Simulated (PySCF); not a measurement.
The cost of calculations on C6H8ClNO

C6H8ClNO (SMILES CC(C)c1ncc(Cl)o1) has 17 atoms, and is taken here as neutral and with spin multiplicity 1. An NMR calculation at the CAM-B3LYP/pcSseg-1 level (200 basis functions) took 45 s in PySCF, on 1 thread of an Arm Neoverse V1. Every run below took under a minute.

Neighbour distances include: C–Cl 1.70 Å, C–O 1.35 Å, C–N 1.30 to 1.36 Å, C–C 1.36 to 1.53 Å. NMR calculations, computed with PySCF 2.14.0 (with in-house routines). Settings: density fitting. Hardware for each run: 1 thread of an Arm Neoverse V1.

Method     Basis                     Mean C shielding (ppm)  Mean H shielding (ppm)  HOMO–LUMO gap (eV)  Wall time  Notes
HCTH407    cc-pVDZ (170 functions)   111.8                   29.53                   4.70                41 s
CAM-B3LYP  pcSseg-1 (200 functions)  93.5                    29.44                   9.14                45 s       continuum solvent, tetrahydrofuran

No ratio is drawn from the two times, since the runs differ in settings.

Times are wall-clock times, each measured once on a shared host, where other jobs can slow it. Results belong to these settings; their convergence is not shown here.
